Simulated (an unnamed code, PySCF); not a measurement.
# How long does CCSD(T) take for C2H5GeN?

C2H5GeN (SMILES [CH3][GeH2][C]#N) has 9 atoms, and is taken here as neutral and with spin multiplicity 1. A run at the CCSD(T)/def2-SVP level (99 basis functions) needed 2.1 min in PySCF, on 1 thread of an Intel Xeon at 2.5 GHz (Skylake/Cascade Lake).

Neighbour distances: Ge–C 1.93 to 1.94 Å, C–N 1.15 Å, Ge–H 1.53 Å, C–H 1.09 Å. Single points, computed with PySCF 2.14.0. Each run used 1 thread of an Intel Xeon at 2.5 GHz (Skylake/Cascade Lake).

| Method | Basis | Energy (hartree) | Correlation energy (hartree) | HOMO–LUMO gap (eV) | Dipole (D) | Wall time | Notes |
| --- | --- | --- | --- | --- | --- | --- | --- |
| HF | def2-SVP (99 functions) | −2208.09771 | – | 15.66 | 4.35 | 38 s | also forces |
| B3LYP | 6-31G* (90 functions) | −2210.72719 | – | 8.74 | 4.20 | 1.8 min | Cartesian functions; also forces |
| PBE0 | def2-SVP (99 functions) | −2210.17446 | – | 9.31 | 4.14 | 2.0 min | also forces |
| B2PLYP | def2-SVP (99 functions) | −2210.08162 | – | – | – | 81 s | 12 frozen orbitals |
| MP2 | 6-311G** (128 functions) | −2209.15389 | −0.70224 | – | – | 2.8 min | 12 frozen orbitals; also forces |
| CCSD(T) | def2-SVP (99 functions) | −2208.80190 | −0.70419 | – | – | 2.1 min | 12 frozen orbitals |

No ratio to HF/def2-SVP is drawn for the higher levels, because of different settings or possibly different loads on the hosts.

The geometry is the same as above. Single points with forces, run with the unnamed code. Settings: def2-SVP (99 functions). Each one ran with 1 thread of an Arm Neoverse V2.

| Method | Energy (hartree) | Correlation energy (hartree) | HOMO–LUMO gap (eV) | Dipole (D) | Notes |
| --- | --- | --- | --- | --- | --- |
| HF | −2208.09771 | – | 15.66 | 4.35 |  |
| PBE0 | −2210.17446 | – | 9.31 | 4.14 |  |
| B2PLYP | −2210.08162 | – | – | – | 12 frozen orbitals |
| CCSD(T) | −2208.80190 | −0.70419 | – | – | 12 frozen orbitals |

The CCSD(T)/def2-SVP (PySCF) run was launched with `OMP_NUM_THREADS=1 python calc.py`.

Times are wall-clock times, each measured once on a host shared with other jobs, which makes it rough. The unnamed code was a development build of December 2026. Results belong to these settings; their convergence is not shown here.
